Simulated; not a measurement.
AlBSiH5F at 2 levels of theory: results, times and hardware

AlBSiH5F has 9 atoms, and is taken here as neutral and with spin multiplicity 1. A run at the r²SCAN-D4/def2-SVP level (89 basis functions) took 1.3 s, on 1 thread of an Intel Xeon 6975P-C (Granite Rapids). Every run below took under ten seconds.

Neighbour distances include: Al–Si 2.82 Å, Si–F 1.63 Å, B–Si 1.90 Å, Al–B 2.11 Å. Single points, computed with an electronic-structure code. Hardware for each run: 1 thread of an Intel Xeon 6975P-C (Granite Rapids).

Method     Basis                    Energy (hartree)  HOMO–LUMO gap (eV)  Wall time  Notes
r²SCAN-D4  def2-SVP (89 functions)  −659.22276        3.06                1.3 s      no search from other starts
HF         STO-3G (33 functions)    −649.87415        –                   0.14 s

No cost ratio is given, since the runs differ in settings.

The r²SCAN-D4/def2-SVP run was launched with:
    dft run input.yaml --threads 1 --pin off --max-ram 2610MiB --events-out events.jsonl --progress --plain --runs-dir runs

Each time is the wall time of a single run on a shared host, where other jobs can slow it. The program was a development build of December 2026, and later builds may differ in speed. Unless noted, its times include a search for a lower state from other starts. Results belong to these settings; their convergence is not shown here.
